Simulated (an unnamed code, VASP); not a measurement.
# The cost of calculations on V2SiO7

The system is a periodic cell of composition V2SiO7. A run at the r²SCAN level (40 atoms, 3×3×3 k mesh) took 1.7 min in the unnamed code, on 1 thread of an Arm Neoverse V2.

Cell: 40 atoms, space group Pa-3, edges of 8.324 Å, angles of 90°, 14.42 Å³ per atom. Single points with forces, stress, populations and field gradients, computed with the unnamed code. Settings: a 3×3×3 k mesh; no spin polarisation. Hardware for each run: 1 thread of an Arm Neoverse V2.

| Method | Basis | Gap (eV) | Pressure (GPa) | Largest force (eV/Å) | Wall time |
| --- | --- | --- | --- | --- | --- |
| PBE | PAW, 420 eV | 2.31 | −3.8 | 0.772 | 52 s |
| r²SCAN | PAW, 500 eV | 2.57 | −8.3 | 0.918 | 1.7 min |

No ratio is drawn from the two times, since the runs differ in settings. The forces show that the atoms are well away from equilibrium.

The cell is the same as above. Single point with forces, stress and field gradients, computed with VASP 6.6.1. Settings: plane waves to 580 eV with PAW (O, Si, V_sv); a 3×3×3 k mesh; no spin polarisation; r²SCAN on one NVIDIA H100 GPU and 4 MPI ranks on an AMD EPYC 7R13 (Zen 3). Result: gap 2.57 eV, pressure −7.7 GPa, largest force 0.756 eV/Å.

The forces show that the atoms are well away from equilibrium.

The r²SCAN (unnamed code) run was launched with `dft run input.yaml --threads 1 --pin off --max-ram 2560MiB --backend cpu --events-out ev --progress --plain --runs-dir out`.

Each time is the wall time of a single run on a shared host, where other jobs can slow it. The unnamed code was a development build of December 2026, and later builds may differ in speed. Gaps are read on the k mesh, which can miss the band edges. The results hold for the settings shown, and need not be converged.
